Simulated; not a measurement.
# What PBE and RPA@PBE cost for ZnI6

ZnI6 has 7 atoms, and is taken here with a charge of −4 and with spin multiplicity 1. A run at the RPA@PBE/def2-SVPD level (244 basis functions) needed 27 s, on 4 threads of an Arm Neoverse V1, building on an earlier run.

Neighbour distances: Zn–I 2.55 to 2.56 Å. No bond of normal length joins ZnI3, I, I and I, which come within 15.61 Å. Single points, run with an electronic-structure code. Settings: no search from other starts; core potential; started from an earlier run. Hardware for each run: 4 threads of an Arm Neoverse V1.
- PBE-D4 (def2-SVPD, 244 functions): 4.6 s; energy −3565.40746 hartree, HOMO–LUMO gap 2.21 eV
- r²SCAN-D4 (def2-TZVPD, 405 functions; also forces): 21 s; energy −3566.73889 hartree, HOMO–LUMO gap 2.77 eV
- HF (def2-TZVPD, 405 functions): 21 s; energy −3558.15184 hartree, HOMO–LUMO gap 7.29 eV
- PBE0-D4 (def2-SVPD, 244 functions): 12 s; energy −3565.60319 hartree, HOMO–LUMO gap 3.94 eV
- MP2 (def2-SVPD, 244 functions; 33 frozen orbitals): 16 s; energy −3558.95329 hartree, correlation energy −1.07658 hartree
- RPA@PBE (def2-SVPD, 244 functions; 33 frozen orbitals): 27 s; energy −3559.36926 hartree, correlation energy −1.56122 hartree

No ratio to PBE-D4/def2-SVPD is drawn for the higher levels, because of different settings or a start from an earlier run. The highest filled level lies above zero in at least one run, where the extra charge is then held only by the finite basis.

The RPA@PBE/def2-SVPD run was launched with `dft run in.yaml --threads 4 --pin off --events-out ev --progress --plain --max-ram 8704MiB`.

Each time is the wall time of a single run on a shared host, where other jobs can slow it. The program was a development build of December 2026, and later builds may differ in speed. The results hold for the settings shown, and need not be converged.
